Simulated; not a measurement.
# The cost of calculations on WPt3

WPt3 has 4 atoms, and is taken here with a charge of +1 and with spin multiplicity 2. A run at the PBE0-D4/def2-TZVP level (160 basis functions) took 32 s, on 4 threads of an Arm Neoverse N1, building on an earlier run.

Neighbour distances: W–Pt 2.27 Å. Single points, run with an electronic-structure code. Settings: def2-TZVP (160 functions); unrestricted; no search from other starts; core potential; started from an earlier run. Each one ran with 4 threads of an Arm Neoverse N1.

| Method | Energy (hartree) | Wall time |
| --- | --- | --- |
| PBE-D4 | −425.11675 | 27 s |
| r²SCAN-D4 | −425.09047 | 59 s |
| PBE0-D4 | −424.82991 | 32 s |

No ratio to PBE-D4 is drawn for r²SCAN-D4 or PBE0-D4, because of a start from an earlier run. ⟨S²⟩ of the unrestricted determinant reaches 1.34, against 0.75 for a pure spin state.

The PBE0-D4 run was launched with `dft run in.yaml --threads 4 --pin off --events-out ev --progress --plain --max-ram 3916MiB`.

Times are wall-clock times, each measured once on a host shared with other jobs, which makes it rough. The times of the program are those of a development build of December 2026. Results belong to these settings; their convergence is not shown here.
